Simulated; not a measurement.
# What r²SCAN and CCSD(T) cost for Si4H6O

Si4H6O (SMILES [SiH3][SiH]1[Si-]=[O+][SiH2]1) has 11 atoms, and is taken here as neutral and with spin multiplicity 1. A run at the CCSD(T)/def2-SVP level (116 basis functions) finished in 5.4 s, on 2 threads of an Intel Xeon 6975P-C (Granite Rapids). Every run below took under ten seconds.

Neighbour distances: Si–Si 2.35 to 2.51 Å, Si–O 1.69 to 1.72 Å, Si–H 1.49 to 1.50 Å. Single points, computed with an electronic-structure code. Each run used 2 threads of an Intel Xeon 6975P-C (Granite Rapids).
- MP2 (def2-TZVPP, 283 functions; 21 frozen orbitals): 7.2 s; energy −1234.87692 hartree, correlation energy −0.69745 hartree
- CCSD(T) (def2-SVP, 116 functions; 21 frozen orbitals): 5.4 s; energy −1234.31158 hartree, correlation energy −0.64250 hartree

No ratio is drawn from the two times, since the runs differ in settings.

Another geometry was used too. Neighbour distances: Si–Si 2.31 to 2.41 Å, Si–O 1.64 to 1.68 Å, Si–H 1.46 to 1.50 Å. Single point, computed with an electronic-structure code. Settings: def2-SVP (116 functions); no search from other starts. r²SCAN-D4 took 1.2 s on 2 threads of an Intel Xeon 6975P-C (Granite Rapids). Result: energy −1236.23753 hartree, HOMO–LUMO gap 2.27 eV.

The CCSD(T)/def2-SVP run was launched with `dft run input.yaml --threads 2 --pin off --max-ram 4350MiB --events-out events.jsonl --progress --plain --runs-dir runs`.

Times are wall-clock times, each measured once on a shared host, where other jobs can slow it. The program was a development build of December 2026, and later builds may differ in speed. Unless noted, its times include a search for a lower state from other starts. Results belong to these settings; their convergence is not shown here.
